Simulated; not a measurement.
# The cost of calculations on CHF2LiO2

CHF2LiO2 has 7 atoms, and is taken here as neutral and with spin multiplicity 1. A run at the r²SCAN-D4/def2-SVP level (84 basis functions) took 5.7 s, on 1 thread of an AMD EPYC (Zen 3). Every run below took under ten seconds.

Neighbour distances include: C–F 1.35 Å, C–O 1.19 to 1.29 Å, Li–F 1.60 Å, Li–O 1.81 Å. Single points, computed with an electronic-structure code. Each one ran with 1 thread of an AMD EPYC (Zen 3).
- r²SCAN-D4 (def2-SVP, 84 functions; no search from other starts): 5.7 s; energy −395.97706 hartree
- HF (STO-3G, 31 functions): 1.1 s; energy −389.09039 hartree

No ratio is drawn from the two times, since the runs differ in settings.

The r²SCAN-D4/def2-SVP run was launched with `dft run input.yaml --threads 1 --pin off --max-ram 2610MiB --events-out events.jsonl --progress --plain --runs-dir runs`.

Times are wall-clock times, each measured once on a shared host, where other jobs can slow it. The program was a development build of December 2026, and later builds may differ in speed. Unless noted, its times include a search for a lower state from other starts. The results hold for the settings shown, and need not be converged.
